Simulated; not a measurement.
What PBE and CCSD(T) cost for C2H7FHfO2Se

C2H7FHfO2Se has 14 atoms, and is taken here with a charge of +1 and with spin multiplicity 2. A run at the CCSD(T)/def2-TZVPP level (357 basis functions) took 5.3 min, on one NVIDIA H100 GPU and 2 threads of an AMD EPYC 7R13 (Zen 3).

Neighbour distances include: Hf–Se 2.61 Å, Hf–F 1.92 Å, Hf–O 1.90 Å, C–O 1.39 Å. Single points, run with an electronic-structure code. Settings: unrestricted; core potential. Each run used one NVIDIA H100 GPU and 2 threads of an AMD EPYC 7R13 (Zen 3).

Method     Basis                       Energy (hartree)  Correlation energy (hartree)  Wall time  Notes
PBE-D4     def2-TZVPP (357 functions)  −2779.68172       –                             16 s
r²SCAN-D4  def2-TZVPP (357 functions)  −2780.22498       –                             12 s
B3LYP-D4   def2-TZVPP (357 functions)  −2780.44470       –                             9.0 s
PBE0-D4    def2-TZVPP (357 functions)  −2779.72177       –                             8.0 s
ωB97M-V    def2-TZVPP (357 functions)  −2780.03556       –                             14 s
B2PLYP     def2-TZVPP (357 functions)  −2779.66650       –                             10 s       14 frozen orbitals
MP2        def2-QZVPP (665 functions)  −2778.54775       −2.06674                      13 s       14 frozen orbitals
CCSD(T)    def2-TZVPP (357 functions)  −2778.14322       −1.72616                      5.3 min    14 frozen orbitals

No ratio to PBE-D4/def2-TZVPP is drawn for the higher levels, because of different settings or searches for a lower state.

The CCSD(T)/def2-TZVPP run was launched with:
    dft run in.yaml --threads 2 --pin off --events-out ev --progress --plain --max-ram 22528MiB --backend cuda --devices 0, --max-vram 18GiB

Each time is the wall time of a single run on a host shared with other jobs, which makes it rough. Other jobs may have used the GPU too. The program was a development build of December 2026, and later builds may differ in speed. Unless noted, its times include a search for a lower state from other starts. Results belong to these settings; their convergence is not shown here.
